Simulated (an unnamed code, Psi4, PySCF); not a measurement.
# Timings for B2N2H8: PBE, CCSD(T) and more

B2N2H8 (SMILES [BH2-]1[NH2+][BH2-][NH2+]1) has 12 atoms, and is taken here as neutral and with spin multiplicity 1. A run at the CCSD(T)/def2-TZVPP level (236 basis functions) took 70 s in the unnamed code, on 4 threads of an Intel Xeon at 2.5 GHz.

Neighbour distances: B–N 1.60 Å, N–H 1.01 Å, B–H 1.21 Å. Single points, run with the unnamed code. Hardware for each run: 4 threads of an Intel Xeon at 2.5 GHz.

| Method | Basis | Energy (hartree) | Correlation energy (hartree) | HOMO–LUMO gap (eV) | Wall time | Notes |
| --- | --- | --- | --- | --- | --- | --- |
| BLYP-D4 | def2-TZVPP (236 functions) | −164.09847 | – | 6.47 | 12 s |  |
| revPBE-D4 | def2-TZVPP (236 functions) | −164.13701 | – | 6.58 | 11 s |  |
| B97M-V | def2-TZVPP (236 functions) | −164.16662 | – | 7.16 | 22 s |  |
| r²SCAN-D4 | def2-TZVPP (236 functions) | −164.06730 | – | 7.54 | 15 s | also forces |
| HSE06-D4 | def2-TZVPP (236 functions) | −163.95908 | – | 7.99 | 11 s |  |
| PBE0-D4 | def2-TZVPP (236 functions) | −163.96980 | – | 8.77 | 13 s |  |
| ωB97X-V | def2-TZVPP (236 functions) | −164.12346 | – | 13.07 | 19 s |  |
| B2PLYP | def2-TZVPP (236 functions) | −164.01978 | – | – | 23 s | 4 frozen orbitals |
| MP2 | def2-QZVPP (468 functions) | −163.79911 | −0.72409 | – | 63 s | 4 frozen orbitals |
| RPA@PBE | def2-TZVPP (236 functions) | −164.17798 | −1.14839 | – | 16 s | 4 frozen orbitals |
| CCSD(T) | def2-TZVPP (236 functions) | −163.81482 | −0.74772 | – | 70 s | 4 frozen orbitals |

On like hardware and at like settings, CCSD(T)/def2-TZVPP took about 3.7 times as long as ωB97X-V/def2-TZVPP. No ratio to ωB97X-V/def2-TZVPP is drawn for B2PLYP/def2-TZVPP, MP2/def2-QZVPP or RPA@PBE/def2-TZVPP, because of different settings or possibly different loads on the hosts.

Neighbour distances: B–N 1.60 Å, N–H 1.01 Å, B–H 1.21 Å. Single points, run with Psi4 1.11. Settings: density fitting. Hardware for each run: 2 threads of an Intel Xeon Platinum 8259CL (Cascade Lake).

| Method | Basis | Energy (hartree) | Correlation energy (hartree) | HOMO–LUMO gap (eV) | Dipole (D) | Notes |
| --- | --- | --- | --- | --- | --- | --- |
| PBE-D4 | def2-TZVPP (236 functions) | −163.94044 | – | 6.56 | 0.03 |  |
| r²SCAN-D4 | def2-TZVPP (236 functions) | −164.06741 | – | 7.55 | 0.03 |  |
| B3LYP-D4 | def2-TZVPP (236 functions) | −164.19680 | – | 8.24 | 0.03 |  |
| MP2 | def2-QZVPP (468 functions) | −163.79889 | −0.72391 | – | – | 4 frozen orbitals; density fitting for correlation |
| CCSD(T) | def2-TZVPP (236 functions) | −163.81531 | −0.74824 | – | – | 4 frozen orbitals; density fitting for correlation |

No ratio to PBE-D4/def2-TZVPP is drawn for the higher levels, since the runs differ in settings.

Another geometry was used too. Neighbour distances: B–N 1.60 Å, N–H 1.02 Å, B–H 1.22 Å. NMR calculations, run with PySCF 2.14.0 (with in-house routines). Settings: pcSseg-1 (108 functions); density fitting. Each one ran with 1 thread of an Intel Xeon Platinum 8488C (Sapphire Rapids).

| Method | Mean H shielding (ppm) | HOMO–LUMO gap (eV) | Notes |
| --- | --- | --- | --- |
| KT2 | 28.48 | 6.75 |  |
| PBE0 | 28.72 | 9.00 | also field gradients and fields on a grid |

The CCSD(T)/def2-TZVPP (unnamed code) run was launched with `dft run in.yaml --threads 4 --pin off --events-out ev --progress --plain --max-ram 10444MiB`.

Each time is the wall time of a single run on a shared host, where other jobs can slow it. The times of the unnamed code are those of a development build of December 2026. Unless noted, its times include a search for a lower state from other starts. Results belong to these settings; their convergence is not shown here.
